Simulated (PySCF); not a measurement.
# C6H13PS at 2 levels of theory: results, times and hardware

C6H13PS (SMILES CCP1CCSCC1) has 21 atoms, and is taken here as neutral and with spin multiplicity 1. An NMR calculation at the PBE0/pcSseg-1 level (215 basis functions) took 37 s in PySCF, on 1 thread of an Arm Neoverse V2. Every run below took under a minute.

Neighbour distances: C–S 1.82 Å, C–P 1.86 Å, C–C 1.52 Å, C–H 1.10 Å. NMR calculations, computed with PySCF 2.14.0 (with in-house routines). Settings: pcSseg-1 (215 functions); density fitting. Each run used 1 thread of an Arm Neoverse V2.

| Method | Mean C shielding (ppm) | Mean H shielding (ppm) | HOMO–LUMO gap (eV) | Wall time | Notes |
| --- | --- | --- | --- | --- | --- |
| B97-2 | 155.6 | 29.66 | 7.05 | 36 s |  |
| PBE0 | 157.1 | 29.46 | 7.49 | 37 s | continuum solvent, tetrahydrofuran |

No ratio is drawn from the two times, since the runs differ in settings.

Times are wall-clock times, each measured once on a shared host, where other jobs can slow it. Results belong to these settings; their convergence is not shown here.
